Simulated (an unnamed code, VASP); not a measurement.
# BaCd2As2: results and run times by method

The system is a crystal of composition BaCd2As2. A relaxation of cell and atoms at the r²SCAN+rVV10 level (10 atoms, 6×6×6 k mesh) needed 5.2 min in the unnamed code, on 4 threads of an Intel Xeon at 2.5 GHz (Skylake/Cascade Lake).

Starting cell: 10 atoms, space group I4_1/amd, edges of 8.293 Å, angles of 132.2°, 132.2° and 69.9°, 30.69 Å³ per atom. Relaxation of cell and atoms, computed with the unnamed code. Further output: fields on a grid. Settings: plane waves to 500 eV with PAW; a 6×6×6 k mesh; no spin polarisation. r²SCAN+rVV10 took 5.2 min on 4 threads of an Intel Xeon at 2.5 GHz (Skylake/Cascade Lake). Result: relaxed volume 31.43 Å³/atom, gap 0.66 eV.

The cell is the same as at the start above. Single point with forces and stress, run with VASP 6.6.1. Settings: plane waves to 500 eV with PAW (As, Ba_sv, Cd); a 4×4×4 k mesh; no spin polarisation; PBEsol. Result: gap 0.29 eV, pressure 0.5 GPa, largest force 0.040 eV/Å.

The r²SCAN+rVV10 run was launched with `dft run input.yaml --threads 4 --pin off --max-ram 4608MiB --backend cpu --events-out ev --progress --plain --runs-dir out`.

Each time is the wall time of a single run on a shared host, where other jobs can slow it. The unnamed code was a development build of December 2026, and later builds may differ in speed. Gaps are read on the k mesh, which can miss the band edges. Results belong to these settings; their convergence is not shown here.
